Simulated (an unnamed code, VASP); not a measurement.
# SiO2: results and run times by method

The system is a periodic cell of composition SiO2. A run at the HSE06 level (48 atoms, 1×1×1 k mesh) took 24 s in the unnamed code, on 8 threads of an Arm Neoverse V1.

Cell: 48 atoms, space group P4_12_12, edges of 10.098 Å, angles of 119.6°, 119.6° and 90.7°, 15.27 Å³ per atom. Single points with forces, run with the unnamed code. Settings: no spin polarisation.

| Method | Basis | k mesh | Gap (eV) | Pressure (GPa) | Largest force (eV/Å) | Wall time | Hardware | Notes |
| --- | --- | --- | --- | --- | --- | --- | --- | --- |
| PBE | PAW (an earlier set), 420 eV | 1×1×1 shifted | 7.13 | 0.0 | 0.022 | 3.4 s | 8 threads, Intel Xeon Platinum 8259CL (Cascade Lake) | also stress |
| r²SCAN | PAW (an earlier set), 500 eV | 1×1×1 | 6.14 | – | 0.237 | 6.2 s | 8 threads, Arm Neoverse V1 |  |
| HSE06 | PAW (an earlier set), 420 eV | 1×1×1 | 7.30 | – | 0.286 | 24 s | 8 threads, Arm Neoverse V1 |  |
| HSE06 | PAW (an earlier set), 420 eV | 1×1×1 | 7.30 | – | 0.286 | 19 s | 1 × NVIDIA H100 + 2 threads, AMD EPYC 7R13 (Zen 3) |  |

No ratio to PBE is drawn for r²SCAN, HSE06 (CPU) or HSE06 (GPU), since the runs differ in hardware and settings.

The cell is the same as above. Single points with forces and stress, computed with VASP 6.6.1. Settings: a 1×1×1 k mesh; no spin polarisation.

| Method | Basis | Gap (eV) | Pressure (GPa) | Largest force (eV/Å) | Hardware | Notes |
| --- | --- | --- | --- | --- | --- | --- |
| PBE | PAW (O, Si), 600 eV | 5.51 | −0.2 | 0.013 | 1 MPI rank, Intel Xeon | also fields on a grid |
| r²SCAN | PAW (O, Si), 660 eV | 6.14 | −4.5 | 0.248 | 1 MPI rank, Intel Xeon (Emerald Rapids) |  |
| HSE06 | PAW (O, Si), 520 eV | 7.31 | −4.6 | 0.307 | 1 MPI rank, Intel Xeon (Emerald Rapids) | PRECFOCK = Fast; also fields on a grid |

The HSE06 (unnamed code, CPU) run was launched with `dft run input.yaml --threads 8 --pin off --max-ram 18841MiB --backend cpu --events-out ev --progress --plain --runs-dir out`.

Times are wall-clock times, each measured once on a host shared with other jobs, which makes it rough. Other jobs may have used the GPU too. The unnamed code was a development build of December 2026, and later builds may differ in speed. Gaps are read on the k mesh, which can miss the band edges. The 1×1×1 mesh is coarse, and a denser one would cost more. Results belong to these settings; their convergence is not shown here.
